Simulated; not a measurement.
# HgCdO2 at 5 levels of theory: results, times and hardware

The system is a periodic cell of composition HgCdO2. A run at the HSE06 level (4 atoms, 6×6×4 k mesh) needed 3.4 min, on 2 threads of an Intel Xeon Platinum 8259CL (Cascade Lake). Every run below took under five minutes.

Cell: 4 atoms, edges of 3.491, 3.491 and 6.532 Å, angles of 74.8°, 74.8° and 60°, 16.43 Å³ per atom. Single points with forces, stress and bands on a path, computed with an electronic-structure code. Settings: no spin polarisation. Each one ran with 2 threads of an Intel Xeon Platinum 8259CL (Cascade Lake).
- PBE (plane waves to 420 eV with PAW; 8×8×4 mesh): 6.0 s; gap 0.49 eV, pressure 4.0 GPa, largest force 0.122 eV/Å
- r²SCAN (plane waves to 500 eV with PAW; 8×8×4 mesh; also fields on a grid): 11 s; gap 0.91 eV, pressure 0.0 GPa, largest force 0.001 eV/Å
- HSE06 (plane waves to 420 eV with PAW; 6×6×4 mesh): 3.4 min; gap 1.92 eV, pressure 0.2 GPa, largest force 0.330 eV/Å
- PBE0 (plane waves to 420 eV with PAW; 6×6×4 mesh): 3.1 min; gap 2.62 eV, pressure 0.1 GPa, largest force 0.334 eV/Å

No ratio to PBE is drawn for r²SCAN, HSE06 or PBE0, since the runs differ in settings.

Starting cell: 4 atoms, edges of 3.570, 3.570 and 6.566 Å, angles of 74.6°, 74.6° and 60°, 17.24 Å³ per atom. Relaxations of cell and atoms, run with an electronic-structure code. Settings: an 8×8×4 k mesh; no spin polarisation. Each run used 2 threads of an Intel Xeon Platinum 8259CL (Cascade Lake).
- LDA (plane waves to 420 eV with PAW; also fields on a grid): 31 s; relaxed volume 15.54 Å³/atom, gap 0.47 eV
- r²SCAN (plane waves to 500 eV with PAW): 38 s; relaxed volume 16.43 Å³/atom, gap 0.91 eV

No cost ratio is given, since the runs differ in settings.

The HSE06 run was launched with `dft run input.yaml --threads 2 --pin off --max-ram 2211MiB --backend cpu --events-out ev --progress --plain --runs-dir out`.

Times are wall-clock times, each measured once on a shared host, where other jobs can slow it. The program was a development build of December 2026, and later builds may differ in speed. Gaps are read on the k mesh, which can miss the band edges. The results hold for the settings shown, and need not be converged.
